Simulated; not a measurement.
# What PBE and CCSD(T) cost for LiInHCl

LiInHCl has 4 atoms, and is taken here as neutral and with spin multiplicity 1. A run at the CCSD(T)/def2-TZVPP level (125 basis functions) finished in 14 s, on 2 threads of an Arm Neoverse V2. Every run below took under a minute.

Neighbour distances: Li–In 3.01 Å, Cl–H 1.28 Å. No bond of normal length joins LiIn and HCl, which come within 3.24 Å. Single points, computed with an electronic-structure code. Settings: def2-TZVPP (125 functions); core potential. Each run used 2 threads of an Arm Neoverse V2.
- PBE-D4: 1.4 s; energy −658.24986 hartree
- r²SCAN-D4: 3.6 s; energy −658.48358 hartree
- B3LYP-D4: 1.6 s; energy −658.55682 hartree
- PBE0-D4: 1.4 s; energy −658.28519 hartree, HOMO–LUMO gap 1.93 eV
- ωB97M-V: 6.0 s; energy −658.36476 hartree
- CCSD(T) (9 frozen orbitals): 14 s; energy −657.29951 hartree, correlation energy −0.55591 hartree

On like hardware and at like settings, r²SCAN-D4 took about 2.5 times as long as PBE-D4, ωB97M-V about 4.3 times and CCSD(T) about 9.9 times.

The CCSD(T) run was launched with `dft run in.yaml --threads 2 --pin off --events-out ev --progress --plain --max-ram 4352MiB`.

Times are wall-clock times, each measured once on a shared host, where other jobs can slow it. The times of the program are those of a development build of December 2026. Unless noted, its times include a search for a lower state from other starts. The results hold for the settings shown, and need not be converged.
